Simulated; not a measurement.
# ScSiH3 at 12 levels of theory: results, times and hardware

ScSiH3 has 5 atoms, and is taken here with a charge of +1 and with spin multiplicity 2. A run at the CCSDT(Q)/def2-SVP level (64 basis functions) needed 76 s, on 1 thread of an AMD EPYC 9B45 (Zen 5).

Neighbour distances: Sc–Si 2.58 Å, Sc–H 2.15 Å, Si–H 1.47 to 1.53 Å. Single points, run with an electronic-structure code. Settings: def2-SVP (64 functions). Hardware for each run: 1 thread of an AMD EPYC 9B45 (Zen 5).

| Method | Energy (hartree) | Correlation energy (hartree) | Wall time | Notes |
| --- | --- | --- | --- | --- |
| LDA | −1048.31735 | – | 4.3 s | unrestricted |
| PBE | −1051.07797 | – | 10 s | unrestricted |
| r²SCAN | −1051.39970 | – | 21 s | unrestricted; also forces |
| HF | −1049.93619 | – | 7.5 s | unrestricted |
| B3LYP | −1051.49120 | – | 2.6 s | unrestricted |
| PBE0 | −1051.13990 | – | 7.5 s | unrestricted; also forces |
| r²SCANh | −1051.39172 | – | 13 s | unrestricted |
| B2PLYP | −1051.07886 | – | 18 s | 14 frozen orbitals; unrestricted |
| RPA@PBE | −1050.21907 | −0.33506 | 10 s | 14 frozen orbitals; unrestricted |
| SC-NEVPT2(9,9) | −1050.07302 | – | 20 s | frozen core; restricted open-shell |
| BCCD | −1050.10023 | −0.17710 | 33 s | 14 frozen orbitals; restricted open-shell; also forces |
| CCSDT(Q) | −1050.11357 | −0.19044 | 76 s | 14 frozen orbitals; restricted open-shell |

No ratio to PBE is drawn for the higher levels, because of different settings or searches for a lower state. ⟨S²⟩ of the unrestricted determinant reaches 1.64, against 0.75 for a pure spin state. The T1 diagnostic reaches 0.089, so coupled cluster is less dependable here than usual.

The CCSDT(Q) run was launched with `dft run in.yaml --threads 1 --pin off --events-out ev --progress --plain --max-ram 2393MiB`.

Each time is the wall time of a single run on a shared host, where other jobs can slow it. The times of the program are those of a development build of December 2026. Unless noted, its times include a search for a lower state from other starts. The results hold for the settings shown, and need not be converged.
